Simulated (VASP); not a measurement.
# NiB15P16: results and run times by method

The system is a supercell of composition NiB15P16. A run at the r²SCAN level (32 atoms, 3×3×3 k mesh) took 41 min in VASP, with 1 MPI rank on an Intel Xeon.

Starting cell: 32 atoms, edges of 7.878 Å, angles of 109.5°, 11.76 Å³ per atom. Relaxation of the atoms, computed with VASP 6.6.1. Further output: populations. Settings: plane waves to 520 eV with PAW (B, Ni, P); a 2×2×2 shifted k mesh; spin-polarised. PBE took 4.4 min with 4 MPI ranks on an Intel Xeon 6975P-C (Granite Rapids). Result: gap 0.11 eV, net moment 3.00 μB.

Another structure of this composition: 32 atoms, edges of 7.815 Å, angles of 109.5°, 11.48 Å³ per atom. Single point with forces, stress and populations, computed with VASP 6.6.1. Settings: plane waves to 580 eV with PAW (B, Ni, P); a 3×3×3 k mesh; spin-polarised. r²SCAN took 41 min with 1 MPI rank on an Intel Xeon. Result: no gap, pressure 7.2 GPa, largest force 3.256 eV/Å.

The forces show that the atoms are well away from equilibrium. The time of r²SCAN includes a first step with PBE, which took 15 min.

Each step of the r²SCAN run was launched with `mpirun -np 1 vasp_std > vasp.out`.

Each time is the wall time of a single run on a host shared with other jobs, which makes it rough. Gaps lie between the cell's highest filled and lowest empty level on the k mesh. Some runs may not have reached the lowest state. The results hold for the settings shown, and need not be converged.
